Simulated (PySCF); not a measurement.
# C6H4ClF3 at 2 levels of theory: results, times and hardware

C6H4ClF3 (SMILES C#CC(CF)=C(F)C(F)Cl) has 14 atoms, and is taken here as neutral and with spin multiplicity 1. A TDDFT calculation at the PBE0/def2-SVPD level (248 basis functions) took 26 s in PySCF, on 1 thread of an AMD EPYC 9R45 (Zen 5). Every run below took under a minute.

Neighbour distances: C–Cl 1.79 Å, C–F 1.34 to 1.36 Å, C–C 1.20 to 1.50 Å, C–H 1.05 to 1.10 Å. TDDFT calculation with polarisability, run with PySCF 2.14.0 (with in-house routines). Settings: def2-SVPD (248 functions); density fitting. X3LYP (6 singlets; Tamm–Dancoff) took 45 s on 1 thread of an Arm Neoverse V2. Result: lowest singlet excitation 5.05 eV, HOMO–LUMO gap 5.42 eV.

Neighbour distances: C–Cl 1.79 Å, C–F 1.34 to 1.36 Å, C–C 1.20 to 1.50 Å, C–H 1.05 to 1.10 Å. TDDFT calculation with polarisability, computed with PySCF 2.14.0 (with in-house routines). Settings: def2-SVPD (248 functions); density fitting. PBE0 (6 singlets and 2 triplets) took 26 s on 1 thread of an AMD EPYC 9R45 (Zen 5). Result: lowest singlet excitation 5.11 eV, HOMO–LUMO gap 5.70 eV.

Each time is the wall time of a single run on a host shared with other jobs, which makes it rough. Results belong to these settings; their convergence is not shown here.
